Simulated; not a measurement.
# AsH4 at 13 levels of theory: results, times and hardware

AsH4 has 5 atoms, and is taken here with a charge of −1 and with spin multiplicity 3, which need not be its ground state. A run at the CCSDT(Q)/aug-cc-pVTZ level (151 basis functions) needed 2.0 min, on one NVIDIA H100 GPU and 2 threads of an AMD EPYC 7R13 (Zen 3). Every run below took under five minutes.

Neighbour distances: As–H 1.67 Å. Single points, run with an electronic-structure code.

| Method | Basis | Energy (hartree) | Correlation energy (hartree) | Wall time | Hardware | Notes |
| --- | --- | --- | --- | --- | --- | --- |
| BLYP | aug-cc-pVTZ (151 functions) | −2238.23118 | – | 11 s | 1 × NVIDIA H100 + 2 threads, AMD EPYC 7R13 (Zen 3) | unrestricted |
| PBE | aug-cc-pVTZ (151 functions) | −2237.85021 | – | 10 s | 1 × NVIDIA H100 + 2 threads, AMD EPYC 7R13 (Zen 3) | unrestricted |
| r²SCAN | aug-cc-pVTZ (151 functions) | −2238.17907 | – | 6.0 s | 1 × NVIDIA H100 + 2 threads, AMD EPYC 7R13 (Zen 3) | unrestricted |
| HF | aug-cc-pVTZ (151 functions) | −2236.40288 | – | 3.7 s | 1 thread, AMD EPYC 7R13 (Zen 3) | unrestricted |
| B3LYP | aug-cc-pVTZ (151 functions) | −2238.24190 | – | 6.5 s | 1 × NVIDIA H100 + 2 threads, AMD EPYC 7R13 (Zen 3) | unrestricted |
| PBE0 | aug-cc-pVTZ (151 functions) | −2237.91099 | – | 7.5 s | 1 × NVIDIA H100 + 2 threads, AMD EPYC 7R13 (Zen 3) | unrestricted |
| ωB97M-V | aug-cc-pVTZ (151 functions) | −2238.02970 | – | 10 s | 1 × NVIDIA H100 + 2 threads, AMD EPYC 7R13 (Zen 3) | unrestricted |
| B2PLYP | aug-cc-pVTZ (151 functions) | −2237.76086 | – | 5.5 s | 1 × NVIDIA H100 + 2 threads, AMD EPYC 7R13 (Zen 3) | 14 frozen orbitals; unrestricted |
| MP2 | cc-pVDZ (47 functions) | −2236.46508 | −0.16240 | 0.64 s | 1 thread, Arm Neoverse V1 | 9 frozen orbitals; unrestricted |
| RPA@PBE | aug-cc-pVTZ (151 functions) | −2236.77761 | −0.40246 | 18 s | 1 × NVIDIA H100 + 2 threads, AMD EPYC 7R13 (Zen 3) | 14 frozen orbitals; unrestricted |
| CCSD(T) | aug-cc-pVTZ (151 functions) | −2236.64073 | −0.23782 | 16 s | 1 × NVIDIA H100 + 2 threads, AMD EPYC 7R13 (Zen 3) | 14 frozen orbitals; unrestricted |
| CCSDT | 6-31G* (43 functions) | −2236.16065 | −0.15503 | 30 s | 1 thread, Arm Neoverse V1 | 14 frozen orbitals; restricted open-shell; also forces |
| CCSDT(Q) | aug-cc-pVTZ (151 functions) | −2236.64260 | −0.23969 | 2.0 min | 1 × NVIDIA H100 + 2 threads, AMD EPYC 7R13 (Zen 3) | 14 frozen orbitals; unrestricted |

No ratio to PBE/aug-cc-pVTZ is drawn for the higher levels, because of different hardware or settings or searches for a lower state. The highest filled level lies above zero in at least one run, where the extra charge is then held only by the finite basis. CCSDT(Q)/aug-cc-pVTZ lies 1.87 millihartree below CCSD(T)/aug-cc-pVTZ.

The CCSDT(Q)/aug-cc-pVTZ run was launched with `dft run in.yaml --threads 2 --pin off --events-out ev --progress --plain --max-ram 24576MiB --backend cuda --devices 0, --max-vram 18GiB`.

Times are wall-clock times, each measured once on a host shared with other jobs, which makes it rough. Other jobs may have used the GPU too. The program was a development build of December 2026, and later builds may differ in speed. Unless noted, its times include a search for a lower state from other starts. Results belong to these settings; their convergence is not shown here.
